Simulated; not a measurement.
# Timings for C2H2Cl4CoS2: PBE, RPA@PBE and more

C2H2Cl4CoS2 has 11 atoms, and is taken here with a charge of −3 and with spin multiplicity 1. A run at the RPA@PBE/def2-SVPD level (252 basis functions) finished in 2.2 min, on 4 threads of an Intel Xeon 6975P-C (Granite Rapids), building on an earlier run. Every run below took under five minutes.

Neighbour distances include: Co–Cl 2.36 to 2.40 Å, Co–S 2.29 Å, C–S 1.75 Å, C–C 1.35 Å. Single points, run with an electronic-structure code. Settings: no search from other starts. Hardware for each run: 4 threads of an Intel Xeon 6975P-C (Granite Rapids).

| Method | Basis | Energy (hartree) | Correlation energy (hartree) | HOMO–LUMO gap (eV) | Wall time | Notes |
| --- | --- | --- | --- | --- | --- | --- |
| PBE-D4 | def2-SVPD (252 functions) | −4095.04282 | – | 0.50 | 3.2 s | started from an earlier run |
| r²SCAN-D4 | def2-TZVPD (416 functions) | −4097.34208 | – | 0.82 | 14 s | started from an earlier run; also forces |
| HF | 6-31G (127 functions) | −4090.78728 | – | 9.84 | 1.6 s |  |
| B3LYP-D4 | 6-31G (127 functions) | −4097.14660 | – | 2.64 | 3.0 s |  |
| PBE0-D4 | def2-SVPD (252 functions) | −4095.21897 | – | 2.55 | 7.0 s | started from an earlier run |
| MP2 | def2-SVPD (252 functions) | −4091.82062 | −1.63061 | – | 13 s | 37 frozen orbitals; started from an earlier run |
| RPA@PBE | def2-SVPD (252 functions) | −4092.61992 | −2.65046 | – | 2.2 min | 37 frozen orbitals; started from an earlier run |

On like hardware and at like settings, B3LYP-D4/6-31G took about 1.8 times as long as HF/6-31G. No ratio to HF/6-31G is drawn for PBE0-D4/def2-SVPD, MP2/def2-SVPD or RPA@PBE/def2-SVPD, since the runs differ in settings. The highest filled level lies above zero in at least one run, where the extra charge is then held only by the finite basis.

The RPA@PBE/def2-SVPD run was launched with `dft run in.yaml --threads 4 --pin off --events-out ev --progress --plain --max-ram 8704MiB`.

Times are wall-clock times, each measured once on a host shared with other jobs, which makes it rough. The times of the program are those of a development build of December 2026. Results belong to these settings; their convergence is not shown here.
